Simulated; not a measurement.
# CH2AlFSi at 2 levels of theory: results, times and hardware

CH2AlFSi has 6 atoms, and is taken here as neutral and with spin multiplicity 1. A run at the r²SCAN-D4/def2-SVP level (74 basis functions) took 2.3 s, on 1 thread of an Arm Neoverse V1. Every run below took under ten seconds.

Neighbour distances: Al–F 1.69 Å, Si–C 1.82 Å, Al–C 2.23 Å, C–H 1.09 Å. Single points, run with an electronic-structure code. Hardware for each run: 1 thread of an Arm Neoverse V1.

| Method | Basis | Energy (hartree) | Wall time | Notes |
| --- | --- | --- | --- | --- |
| r²SCAN-D4 | def2-SVP (74 functions) | −670.63265 | 2.3 s | no search from other starts |
| HF | STO-3G (30 functions) | −661.06436 | 0.18 s |  |

No cost ratio is given, since the runs differ in settings.

The r²SCAN-D4/def2-SVP run was launched with `dft run input.yaml --threads 1 --pin off --max-ram 2610MiB --events-out events.jsonl --progress --plain --runs-dir runs`.

Times are wall-clock times, each measured once on a shared host, where other jobs can slow it. The program was a development build of December 2026, and later builds may differ in speed. Unless noted, its times include a search for a lower state from other starts. Results belong to these settings; their convergence is not shown here.
